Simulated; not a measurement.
# What PBE and CCSD(T) cost for BHIBr

BHIBr has 4 atoms, and is taken here as neutral and with spin multiplicity 1. A run at the CCSD(T)/def2-TZVPP level (143 basis functions) finished in 56 s, on 2 threads of an Arm Neoverse V1. Every run below took under a minute.

Neighbour distances: I–Br 2.80 Å, B–I 1.97 Å, B–H 1.18 Å. Single points, computed with an electronic-structure code. Settings: def2-TZVPP (143 functions); core potential. Each one ran with 2 threads of an Arm Neoverse V1.

| Method | Energy (hartree) | Correlation energy (hartree) | HOMO–LUMO gap (eV) | Wall time | Notes |
| --- | --- | --- | --- | --- | --- |
| PBE-D4 | −2896.82149 | – | – | 1.8 s |  |
| r²SCAN-D4 | −2897.33677 | – | – | 3.7 s |  |
| B3LYP-D4 | −2897.38544 | – | – | 2.6 s |  |
| PBE0-D4 | −2896.92842 | – | 3.53 | 2.4 s |  |
| ωB97M-V | −2897.06000 | – | – | 9.5 s |  |
| CCSD(T) | −2895.15481 | −0.90001 | – | 56 s | 14 frozen orbitals |

With matching settings and hardware, r²SCAN-D4 took about 2.1 times as long as PBE-D4, ωB97M-V about 5.3 times and CCSD(T) about 31 times.

The CCSD(T) run was launched with `dft run in.yaml --threads 2 --pin off --events-out ev --progress --plain --max-ram 4352MiB`.

Each time is the wall time of a single run on a shared host, where other jobs can slow it. The times of the program are those of a development build of December 2026. Unless noted, its times include a search for a lower state from other starts. The results hold for the settings shown, and need not be converged.
